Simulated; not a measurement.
# C2H3ClF2Zn: results and run times by method

C2H3ClF2Zn has 9 atoms, and is taken here as neutral and with spin multiplicity 1. A run at the r²SCAN-D4/def2-SVP level (120 basis functions) finished in 4.8 s, on 2 threads of an AMD EPYC 7R43 (Zen 3).

Neighbour distances include: Zn–C 2.37 Å, C–Cl 1.72 Å, C–F 1.38 Å, C–C 1.36 Å. No bond of normal length joins C2H2ClFZn and HF, which come within 2.79 Å. Single points, run with an electronic-structure code. Hardware for each run: 2 threads of an AMD EPYC 7R43 (Zen 3).

| Method | Basis | Energy (hartree) | HOMO–LUMO gap (eV) | Wall time | Notes |
| --- | --- | --- | --- | --- | --- |
| r²SCAN-D4 | def2-SVP (120 functions) | −2516.42332 | 2.54 | 4.8 s | no search from other starts |
| HF | STO-3G (50 functions) | −2484.24882 | – | 4.2 s |  |

No cost ratio is given, since the runs differ in settings.

The r²SCAN-D4/def2-SVP run was launched with `dft run input.yaml --threads 2 --pin off --max-ram 4350MiB --events-out events.jsonl --progress --plain --runs-dir runs`.

Each time is the wall time of a single run on a host shared with other jobs, which makes it rough. The times of the program are those of a development build of December 2026. Unless noted, its times include a search for a lower state from other starts. Results belong to these settings; their convergence is not shown here.
